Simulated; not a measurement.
# Timings for CoSi18N24: PBE and r²SCAN

The system is a supercell of composition CoSi18N24 with a charge of +2 per cell. A run at the r²SCAN level (43 atoms, 1×1×1 shifted k mesh) finished in 14 s, on 8 threads of an Intel Xeon 6975P-C (Granite Rapids). Every run below took under a minute.

Cell: 43 atoms, edges of 7.663, 7.663 and 8.778 Å, angles of 90°, 90° and 120°, 10.38 Å³ per atom. Single points with forces, run with an electronic-structure code. Settings: spin-polarised; total moment held. Hardware for each run: 8 threads of an Intel Xeon 6975P-C (Granite Rapids).
- PBE (plane waves to 420 eV with PAW (an earlier set); 2×2×2 shifted mesh; started from an earlier run; also populations, field gradients and analysis of states): 14 s; gap 0.24 eV, largest force 0.198 eV/Å, net moment 1.00 μB
- r²SCAN (plane waves to 500 eV with PAW (an earlier set); 1×1×1 shifted mesh): 14 s; gap 0.76 eV, largest force 0.149 eV/Å, net moment 1.00 μB

No cost ratio is given, since the runs differ in settings.

The r²SCAN run was launched with `dft run input.yaml --threads 8 --pin off --max-ram 18841MiB --backend cpu --events-out ev --progress --plain --runs-dir out`.

Each time is the wall time of a single run on a shared host, where other jobs can slow it. The times of the program are those of a development build of December 2026. With spin, its times can include a search for a lower state. Gaps lie between the cell's highest filled and lowest empty level on the k mesh. The 1×1×1 mesh is coarse, and a denser one would cost more. Some runs may not have reached the lowest state. The results hold for the settings shown, and need not be converged.
